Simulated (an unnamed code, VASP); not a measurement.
# CsHO: results and run times by method

The system is a crystal of composition CsHO. A relaxation of cell and atoms at the r²SCAN+rVV10 level (6 atoms, 12×12×4 k mesh) finished in 51 min in VASP, with 1 MPI rank on an Intel Xeon.

Starting cell: 6 atoms, space group P6_3mc, edges of 3.349, 3.349 and 9.682 Å, angles of 90°, 90° and 120°, 15.67 Å³ per atom. Relaxation of cell and atoms, computed with VASP 6.6.1. Settings: plane waves to 660 eV with PAW (Cs_sv, H, O); a 12×12×4 k mesh; no spin polarisation. r²SCAN+rVV10 took 51 min with 1 MPI rank on an Intel Xeon. Result: relaxed volume 16.21 Å³/atom, gap 0.61 eV.

The time of r²SCAN+rVV10 includes a first relaxation with PBE, which took 8.2 min.

Starting cell: 6 atoms, edges of 3.359, 3.337 and 9.861 Å, angles of 90.3°, 90.2° and 121.3°, 15.74 Å³ per atom. Relaxation of cell and atoms, computed with the unnamed code. Settings: plane waves to 420 eV with PAW; a 6×6×2 k mesh; no spin polarisation; PBEsol. Result: relaxed volume 19.39 Å³/atom, gap 3.40 eV.

Each step of the r²SCAN+rVV10 run was launched with `mpirun -np 1 vasp_std > vasp.out`.

Times are wall-clock times, each measured once on a host shared with other jobs, which makes it rough. The unnamed code was a development build of December 2026. Gaps are read on the k mesh, which can miss the band edges. Results belong to these settings; their convergence is not shown here.
